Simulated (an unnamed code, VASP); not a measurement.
# In16O24: results and run times by method

The system is a supercell of composition In16O24 with a charge of −0.5 per cell. A run at the HSE06 level (40 atoms, 3×3×3 k mesh) needed 7.2 min in the unnamed code, on 8 threads of an Arm Neoverse V1.

Cell: 40 atoms, edges of 8.762 Å, angles of 109.5°, 12.94 Å³ per atom. Single points, run with the unnamed code. Settings: no spin polarisation.

| Method | Basis | k mesh | Gap (eV) | Wall time | Hardware | Notes |
| --- | --- | --- | --- | --- | --- | --- |
| PBE | PAW, 420 eV | 4×4×4 | none | 5.6 s | 8 threads, Intel Xeon Platinum 8488C (Sapphire Rapids) |  |
| r²SCAN | PAW, 500 eV | 4×4×4 | none | 17 s | 8 threads, Intel Xeon Platinum 8488C (Sapphire Rapids) | also analysis of states |
| HSE06 | PAW, 420 eV | 3×3×3 | none | 7.2 min | 8 threads, Arm Neoverse V1 | also analysis of states |

No ratio to PBE is drawn for r²SCAN or HSE06, since the runs differ in hardware or settings.

The cell is the same as above. Single points with forces, stress and fields on a grid, computed with VASP 6.6.1. Settings: plane waves to 520 eV with PAW (In_d, O); a 4×4×4 k mesh; no spin polarisation. Each one ran with one NVIDIA H100 GPU and 1 MPI rank on an AMD EPYC 7R13 (Zen 3).

| Method | Gap (eV) | Largest force (eV/Å) |
| --- | --- | --- |
| LDA | none | 0.359 |
| r²SCAN | none | 0.353 |

The HSE06 run was launched with `dft run input.yaml --threads 8 --pin off --max-ram 34816MiB --backend cpu --events-out ev --progress --plain --runs-dir out`.

Each time is the wall time of a single run on a shared host, where other jobs can slow it. The times of the unnamed code are those of a development build of December 2026. The results hold for the settings shown, and need not be converged.
